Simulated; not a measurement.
Timings for CH3FGa2Si: PBE0, CCSD(T) and more

CH3FGa2Si has 8 atoms, and is taken here as neutral and with spin multiplicity 1. A run at the CCSD(T)/def2-SVP level (125 basis functions) needed 27 s, on 2 threads of an Intel Xeon Platinum 8488C (Sapphire Rapids). Every run below took under a minute.

Neighbour distances include: Ga–Ga 2.77 Å, Ga–Si 2.50 Å, Ga–F 1.77 Å, Ga–C 2.10 Å. Single points, run with an electronic-structure code. Each run used 2 threads of an Intel Xeon Platinum 8488C (Sapphire Rapids).

Method   Basis                       Energy (hartree)  Correlation energy (hartree)  HOMO–LUMO gap (eV)  Dipole (D)  Wall time  Notes
PBE0     def2-TZVPD (255 functions)  −4278.28237       –                             3.72                3.00        17 s       also forces
MP2      def2-TZVPP (242 functions)  −4275.53062       −0.97801                      –                   –           15 s       25 frozen orbitals
CCSD(T)  def2-SVP (125 functions)    −4274.65920       −0.87804                      –                   –           27 s       25 frozen orbitals

No ratio to PBE0/def2-TZVPD is drawn for MP2/def2-TZVPP or CCSD(T)/def2-SVP, since the runs differ in settings.

The CCSD(T)/def2-SVP run was launched with:
    dft run input.yaml --threads 2 --pin off --max-ram 4350MiB --events-out events.jsonl --progress --plain --runs-dir runs

Each time is the wall time of a single run on a host shared with other jobs, which makes it rough. The times of the program are those of a development build of December 2026. Unless noted, its times include a search for a lower state from other starts. The results hold for the settings shown, and need not be converged.
